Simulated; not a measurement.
# What PBE and RPA@r²SCAN cost for Nb2H10O10

Nb2H10O10 has 22 atoms, and is taken here as neutral and with spin multiplicity 1. A run at the RPA@r²SCAN/def2-mTZVPP level (356 basis functions) finished in 93 s, on 4 threads of an Arm Neoverse V1. Every run below took under five minutes.

Neighbour distances: Nb–Nb 3.49 Å, Nb–O 1.89 to 2.29 Å, O–H 0.97 to 1.00 Å. Single points, computed with an electronic-structure code. Settings: no search from other starts. Each one ran with 4 threads of an Arm Neoverse V1.

| Method | Basis | Energy (hartree) | Correlation energy (hartree) | HOMO–LUMO gap (eV) | Dipole (D) | Wall time | Notes |
| --- | --- | --- | --- | --- | --- | --- | --- |
| LDA | def2-TZVP (450 functions) | −867.55677 | – | 3.70 | – | 7.0 s | core potential; started from an earlier run |
| PBE-D4 | def2-TZVP (450 functions) | −872.40100 | – | 3.71 | 3.24 | 15 s | core potential; started from an earlier run; also forces |
| B97M-V | def2-TZVP (450 functions) | −872.90023 | – | 4.27 | – | 47 s | core potential; started from an earlier run |
| r²SCAN-D4 | def2-TZVP (450 functions) | −872.83709 | – | 4.15 | – | 23 s | core potential; started from an earlier run |
| HF | STO-3G (114 functions) | −8176.83130 | – | 13.70 | – | 3.1 s |  |
| PBE0-D4 | def2-TZVP (450 functions) | −872.27440 | – | 6.10 | – | 32 s | core potential; started from an earlier run |
| MP2 | def2-SVP (252 functions) | −869.62446 | −2.60364 | – | – | 12 s | 10 frozen orbitals; core potential; started from an earlier run |

No ratio to PBE-D4/def2-TZVP is drawn for the higher levels, since the runs differ in settings.

Another geometry was used too. Neighbour distances: Nb–Nb 3.49 Å, Nb–O 1.72 to 2.40 Å, O–H 0.72 to 1.13 Å. No bond of normal length joins Nb2H7O10, H, H and H, which come within 1.22 Å. The geometry need not be a minimum. Single point, computed with an electronic-structure code. Settings: def2-mTZVPP (356 functions); core potential. RPA@r²SCAN (10 frozen orbitals) took 93 s on 4 threads of an Arm Neoverse V1. Result: energy −871.29179 hartree, correlation energy −4.07038 hartree.

The RPA@r²SCAN/def2-mTZVPP run was launched with `dft run in.yaml --threads 4 --pin off --events-out ev --progress --plain --max-ram 6963MiB`.

Times are wall-clock times, each measured once on a host shared with other jobs, which makes it rough. The times of the program are those of a development build of December 2026. Unless noted, its times include a search for a lower state from other starts. Results belong to these settings; their convergence is not shown here.
